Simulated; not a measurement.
# C9H10O2 at 11 levels of theory: results, times and hardware

C9H10O2 (SMILES CCc1cccc(C(=O)O)c1) has 21 atoms, and is taken here as neutral and with spin multiplicity 1. A run at the CCSD(T)/def2-TZVPP level (481 basis functions) finished in 51 s, on one NVIDIA H100 GPU and 4 threads of an AMD EPYC 7R13 (Zen 3). Every run below took under a minute.

Neighbour distances: C–O 1.20 to 1.35 Å, C–C 1.38 to 1.53 Å, O–H 0.97 Å, C–H 1.08 to 1.09 Å. Single points, run with an electronic-structure code. Hardware for each run: one NVIDIA H100 GPU and 4 threads of an AMD EPYC 7R13 (Zen 3).

| Method | Basis | Energy (hartree) | Correlation energy (hartree) | HOMO–LUMO gap (eV) | Dipole (D) | Wall time | Notes |
| --- | --- | --- | --- | --- | --- | --- | --- |
| LDA | def2-TZVPP (481 functions) | −495.36864 | – | 4.01 | – | 8.5 s |  |
| revPBE-D4 | def2-TZVPP (481 functions) | −499.57332 | – | 4.08 | – | 8.0 s |  |
| B97M-V | def2-TZVPP (481 functions) | −499.63231 | – | 4.42 | – | 14 s |  |
| r²SCAN-D4 | def2-TZVPP (481 functions) | −499.38260 | – | 4.36 | 2.56 | 15 s | also forces |
| HSE06-D4 | def2-TZVPP (481 functions) | −499.06385 | – | 5.14 | – | 9.0 s |  |
| PBE0-D4 | def2-TZVPP (481 functions) | −499.09173 | – | 5.90 | – | 10 s |  |
| r²SCANh-D4 | def2-TZVPP (481 functions) | −499.35731 | – | 5.05 | – | 6.0 s |  |
| B2PLYP | def2-TZVPP (481 functions) | −499.24500 | – | – | – | 13 s | 11 frozen orbitals |
| MP2 | def2-TZVP (401 functions) | −498.68673 | −1.87847 | – | – | 12 s | 11 frozen orbitals; scalar-relativistic; also forces |
| RPA@PBE | def2-TZVPP (481 functions) | −499.47358 | −2.99283 | – | – | 10 s | 11 frozen orbitals |
| CCSD(T) | def2-TZVPP (481 functions) | −498.62383 | −2.03598 | – | – | 51 s | 11 frozen orbitals |

No ratio to LDA/def2-TZVPP is drawn for the higher levels, because of different settings or a GPU on a shared host.

The CCSD(T)/def2-TZVPP run was launched with `dft run in.yaml --threads 4 --pin off --events-out ev --progress --plain --max-ram 66560MiB --backend cuda --devices 0, --max-vram 37GiB`.

Times are wall-clock times, each measured once on a shared host, where other jobs can slow it. Other jobs may have used the GPU too. The times of the program are those of a development build of December 2026. Unless noted, its times include a search for a lower state from other starts. Results belong to these settings; their convergence is not shown here.
